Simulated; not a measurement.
The cost of calculations on Sc2PtS4

The system is a crystal of composition Sc2PtS4. A run at the r²SCAN level (7 atoms, 6×6×8 k mesh) took 53 s, on 1 thread of an Arm Neoverse V2. Every run below took under five minutes.

Cell: 7 atoms, space group Cmmm, edges of 6.384, 6.384 and 3.586 Å, angles of 90°, 90° and 111.4°, 19.43 Å³ per atom. Single points with forces and stress, run with an electronic-structure code. Settings: a 6×6×8 k mesh; no spin polarisation. Each run used 1 thread of an Arm Neoverse V2.

Method  Basis        Gap (eV)  Pressure (GPa)  Largest force (eV/Å)  Wall time  Notes
PBE     PAW, 420 eV  none      0.0             0.005                 2.4 min    also bands on a path, DOS, Bader charges, populations and fields on a grid
r²SCAN  PAW, 500 eV  none      −0.9            0.169                 53 s

No cost ratio is given, since the runs differ in settings.

The r²SCAN run was launched with:
    dft run input.yaml --threads 1 --pin off --max-ram 2560MiB --backend cpu --events-out ev --progress --plain --runs-dir out

Times are wall-clock times, each measured once on a host shared with other jobs, which makes it rough. The program was a development build of December 2026, and later builds may differ in speed. Results belong to these settings; their convergence is not shown here.
